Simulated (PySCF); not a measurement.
# How long does PBE0 take for C9H7NSi?

C9H7NSi (SMILES N#CC1=Cc2ccccc2[SiH2]1) has 18 atoms, and is taken here as neutral and with spin multiplicity 1. An NMR calculation at the PBE0/pcSseg-1 level (229 basis functions) finished in 35 s in PySCF, on 1 thread of an Arm Neoverse V2. Every run below took under five minutes.

Neighbour distances include: Si–C 1.88 to 1.89 Å, C–N 1.16 Å, C–C 1.36 to 1.46 Å, Si–H 1.49 Å. NMR calculations, run with PySCF 2.14.0 (with in-house routines). Settings: density fitting. Each one ran with 1 thread of an Arm Neoverse V2.
- KT2 (pcSseg-2, 501 functions): 2.9 min; mean C shielding 50.5 ppm, mean H shielding 24.38 ppm, HOMO–LUMO gap 2.99 eV
- PBE0 (pcSseg-1, 229 functions; continuum solvent, methanol): 35 s; mean C shielding 44.8 ppm, mean H shielding 24.06 ppm, HOMO–LUMO gap 4.71 eV

No cost ratio is given, since the runs differ in settings.

Each time is the wall time of a single run on a shared host, where other jobs can slow it. The results hold for the settings shown, and need not be converged.
